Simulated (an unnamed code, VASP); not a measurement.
# Timings for TlH: PBE, HSE06 and more

The system is a slab of composition TlH. A run at the HSE06 level (2 atoms, 6×6×1 k mesh) needed 41 s in the unnamed code, on one NVIDIA H100 GPU and 2 threads of an AMD EPYC 7R13 (Zen 3).

Cell: 2 atoms, edges of 3.520, 3.520 and 25.773 Å, angles of 90°, 90° and 120°. Single points with forces, stress and bands on a path, run with the unnamed code. Settings: no spin polarisation.

| Method | Basis | k mesh | Gap (eV) | Largest force (eV/Å) | Wall time | Hardware | Notes |
| --- | --- | --- | --- | --- | --- | --- | --- |
| PBE | PAW, 420 eV | 12×12×1 | 1.42 | 0.028 | 3.7 s | 2 threads, AMD EPYC 7R13 (Zen 3) |  |
| r²SCAN | PAW, 500 eV | 12×12×1 | 1.71 | 0.004 | 8.6 s | 2 threads, AMD EPYC 7R13 (Zen 3) |  |
| HF | PAW, 420 eV | 6×6×1 | 6.70 | 0.274 | 14 s | 1 × NVIDIA H100 + 2 threads, AMD EPYC 7R13 (Zen 3) |  |
| HSE06 | PAW, 420 eV | 6×6×1 | 1.89 | 0.003 | 41 s | 1 × NVIDIA H100 + 2 threads, AMD EPYC 7R13 (Zen 3) | also fields on a grid |
| PBE0 | PAW, 420 eV | 6×6×1 | 2.54 | 0.011 | 16 s | 1 × NVIDIA H100 + 2 threads, AMD EPYC 7R13 (Zen 3) |  |

No ratio to PBE is drawn for r²SCAN, HSE06 or PBE0, since the runs differ in hardware or settings.

Another structure of this composition, at the start: 2 atoms, edges of 3.595, 3.595 and 24.600 Å, angles of 90°, 90° and 120°. Relaxations of the atoms and part of the cell, run with the unnamed code. Settings: a 12×12×1 k mesh; no spin polarisation. Each one ran with one NVIDIA H100 GPU and 2 threads of an AMD EPYC 7R13 (Zen 3).

| Method | Basis | Gap (eV) | Wall time | Notes |
| --- | --- | --- | --- | --- |
| PBEsol | PAW, 420 eV | 1.28 | 6.4 s |  |
| r²SCAN | PAW, 500 eV | 1.71 | 30 s | also fields on a grid |

No cost ratio is given, since the runs differ in settings.

Cell: 2 atoms, edges of 3.520, 3.520 and 25.773 Å, angles of 90°, 90° and 120°. Single points with forces and stress, run with VASP 6.6.1. Settings: no spin polarisation. Each run used 1 MPI rank on an AMD EPYC (Zen 5).

| Method | Basis | k mesh | Gap (eV) | Largest force (eV/Å) | Notes |
| --- | --- | --- | --- | --- | --- |
| PBE | PAW (H, Tl_d), 400 eV | 12×12×1 | 1.42 | 0.031 | also fields on a grid |
| r²SCAN | PAW (H, Tl_d), 440 eV | 12×12×1 | 1.70 | 0.009 | also fields on a grid |
| HF | PAW (H, Tl_d), 400 eV | 6×6×1 | 6.73 | 0.289 |  |
| PBE0 | PAW (H, Tl_d), 400 eV | 6×6×1 | 2.56 | 0.018 |  |

The starting cell is the same as just above. Relaxation of the atoms and part of the cell, run with the unnamed code. Further output: fields on a grid. Settings: plane waves to 420 eV with PAW; a 6×6×1 k mesh; no spin polarisation. HSE06 took 50 s on one NVIDIA H100 GPU and 2 threads of an AMD EPYC 7R13 (Zen 3). Result: gap 1.89 eV.

Each step of the PBE0 (VASP) run was launched with `mpirun -np 1 vasp_std > vasp.out`.

Each time is the wall time of a single run on a host shared with other jobs, which makes it rough. Other jobs may have used the GPU too. The unnamed code was a development build of December 2026, and later builds may differ in speed. Gaps lie between the cell's highest filled and lowest empty level on the k mesh. The results hold for the settings shown, and need not be converged.
